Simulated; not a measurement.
The cost of calculations on Si2HO2ClF

Si2HO2ClF (SMILES O[Si](F)(Cl)O[Si]) has 7 atoms, and is taken here as neutral and with spin multiplicity 2. A run at the r²SCAN-D4/def2-SVP level (101 basis functions) took 16 s, on 2 threads of an Intel Xeon Platinum 8488C (Sapphire Rapids).

Neighbour distances: Si–Cl 2.00 Å, Si–F 1.61 Å, Si–O 1.58 to 1.67 Å, O–H 0.95 Å. Single points, run with an electronic-structure code. Settings: unrestricted. Hardware for each run: 2 threads of an Intel Xeon Platinum 8488C (Sapphire Rapids).

Method     Basis                     Energy (hartree)  Wall time  Notes
r²SCAN-D4  def2-SVP (101 functions)  −1289.53860       16 s       no search from other starts
HF         STO-3G (43 functions)     −1272.17274       0.91 s

No ratio is drawn from the two times, since the runs differ in settings.

The r²SCAN-D4/def2-SVP run was launched with:
    dft run input.yaml --threads 2 --pin off --max-ram 4350MiB --events-out events.jsonl --progress --plain --runs-dir runs

Each time is the wall time of a single run on a shared host, where other jobs can slow it. The times of the program are those of a development build of December 2026. Unless noted, its times include a search for a lower state from other starts. Results belong to these settings; their convergence is not shown here.
